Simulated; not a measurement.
# What PBE and r²SCAN cost for SrZr5O

The system is a crystal of composition SrZr5O. A run at the r²SCAN level (14 atoms, 8×8×2 k mesh) needed 3.7 min, on 1 thread of an Intel Xeon at 2.5 GHz (Skylake/Cascade Lake). Every run below took under five minutes.

Cell: 14 atoms, space group P4/nmm, edges of 3.777, 3.777 and 21.360 Å, angles of 90°, 21.77 Å³ per atom. Single points with forces and stress, computed with an electronic-structure code. Settings: no spin polarisation. Each run used 1 thread of an Intel Xeon at 2.5 GHz (Skylake/Cascade Lake).

| Method | Basis | k mesh | Gap (eV) | Pressure (GPa) | Largest force (eV/Å) | Wall time |
| --- | --- | --- | --- | --- | --- | --- |
| PBE | PAW, 420 eV | 6×6×1 | none | 0.0 | 0.033 | 33 s |
| r²SCAN | PAW, 500 eV | 8×8×2 | none | −0.1 | 0.089 | 3.7 min |

No cost ratio is given, since the runs differ in settings.

The r²SCAN run was launched with `dft run input.yaml --threads 1 --pin off --max-ram 2560MiB --backend cpu --events-out ev --progress --plain --runs-dir out`.

Each time is the wall time of a single run on a shared host, where other jobs can slow it. The program was a development build of December 2026, and later builds may differ in speed. The results hold for the settings shown, and need not be converged.
